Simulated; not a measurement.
# KNaF2 at 5 levels of theory: results, times and hardware

The system is a crystal of composition KNaF2. A run at the G₀W₀@PBE level (4 atoms, 4×4×4 k mesh) took 72 s, on 2 threads of an Arm Neoverse V1.

Cell: 4 atoms, space group P4/mmm, edges of 3.571, 3.571 and 5.044 Å, angles of 90°, 16.08 Å³ per atom. Single points, run with an electronic-structure code. Settings: no spin polarisation. Hardware for each run: 2 threads of an Arm Neoverse V1.

| Method | Basis | k mesh | Gap (eV) | Pressure (GPa) | Wall time | Notes |
| --- | --- | --- | --- | --- | --- | --- |
| PBE | PAW, 420 eV | 8×8×6 | 5.69 | 2.1 | 3.3 s | also forces, stress and bands on a path |
| r²SCAN | PAW, 500 eV | 8×8×6 | 6.41 | 0.0 | 7.0 s | also forces, stress and bands on a path |
| HSE06 | PAW, 420 eV | 6×6×4 | 7.76 | 1.0 | 62 s | also forces, stress and bands on a path |
| PBE0 | PAW, 420 eV | 6×6×4 | 8.53 | 0.9 | 61 s | also forces, stress and bands on a path |
| G₀W₀@PBE | PAW, 420 eV | 4×4×4 | 9.30 | – | 72 s | 191 empty bands; screening to 120 eV; contour deformation |

No ratio to PBE is drawn for the higher levels, since the runs differ in settings. The 9.30 eV of G₀W₀@PBE is a quasiparticle gap; its starting point has 5.69 eV.

Starting cell: 4 atoms, space group P4/mmm, edges of 3.636, 3.636 and 5.134 Å, angles of 90°, 16.97 Å³ per atom. Relaxation of cell and atoms, computed with an electronic-structure code. Further output: fields on a grid. Settings: plane waves to 500 eV with PAW; a 6×6×4 k mesh; no spin polarisation. r²SCAN took 19 s on 2 threads of an Arm Neoverse V1. Result: relaxed volume 16.08 Å³/atom, gap 6.41 eV.

The G₀W₀@PBE run was launched with `dft run input.yaml --threads 2 --pin off --max-ram 2211MiB --backend cpu --events-out ev --progress --plain --runs-dir out`.

Each time is the wall time of a single run on a shared host, where other jobs can slow it. The program was a development build of December 2026, and later builds may differ in speed. Gaps are read on the k mesh, which can miss the band edges. The results hold for the settings shown, and need not be converged.
